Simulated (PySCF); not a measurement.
Timings for C2H6N2Si2: PBE, B3LYP and more

C2H6N2Si2 has 12 atoms, and is taken here as neutral and with spin multiplicity 1. An NMR calculation at the B3LYP/pcSseg-1 level (146 basis functions) took 11 s in PySCF, on 1 thread of an Arm Neoverse V2. Every run below took under a minute.

Neighbour distances include: Si–Si 2.54 Å, Si–N 1.74 to 1.75 Å, Si–C 1.84 Å, C–C 1.22 Å. NMR calculations, run with PySCF 2.14.0 (with in-house routines). Settings: pcSseg-1 (146 functions); density fitting. Each one ran with 1 thread of an Arm Neoverse V2.

Method   Mean C shielding (ppm)  Mean H shielding (ppm)  HOMO–LUMO gap (eV)  Wall time
OPBE     95.1                    27.86                   4.42                15 s
PBE      85.9                    27.80                   4.26                16 s
B3LYP    84.7                    28.19                   6.11                11 s
PBE0     88.0                    28.00                   6.57                11 s
ωB97X-D  88.1                    28.20                   10.28               15 s

With matching settings and hardware, PBE0 took about 0.71 times as long as PBE. A ratio under one can come from fewer iterations or a quieter host.

Each time is the wall time of a single run on a shared host, where other jobs can slow it. Results belong to these settings; their convergence is not shown here.
